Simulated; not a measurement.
# What HF and r²SCAN cost for C16H21B

C16H21B (SMILES C=C1CC(C(=C)C)(C2=CBC=CC=CC2C)C1) has 38 atoms, and is taken here as neutral and with spin multiplicity 1. A run at the r²SCAN-D4/def2-SVP level (343 basis functions) finished in 2.1 s, on 8 threads of an AMD EPYC 9R45 (Zen 5). Every run below took under ten seconds.

Neighbour distances: C–C 1.32 to 1.56 Å, B–C 1.54 Å, C–H 1.07 to 1.09 Å, B–H 1.18 Å. Single points, run with an electronic-structure code. Hardware for each run: 8 threads of an AMD EPYC 9R45 (Zen 5).

| Method | Basis | Energy (hartree) | HOMO–LUMO gap (eV) | Wall time | Notes |
| --- | --- | --- | --- | --- | --- |
| r²SCAN-D4 | def2-SVP (343 functions) | −646.20997 | 3.63 | 2.1 s | no search from other starts |
| HF | STO-3G (106 functions) | −634.92984 | – | 0.46 s |  |

No ratio is drawn from the two times, since the runs differ in settings.

The r²SCAN-D4/def2-SVP run was launched with `dft run input.yaml --threads 8 --pin off --max-ram 13920MiB --events-out events.jsonl --progress --plain --runs-dir runs`.

Each time is the wall time of a single run on a shared host, where other jobs can slow it. The program was a development build of December 2026, and later builds may differ in speed. Unless noted, its times include a search for a lower state from other starts. Results belong to these settings; their convergence is not shown here.
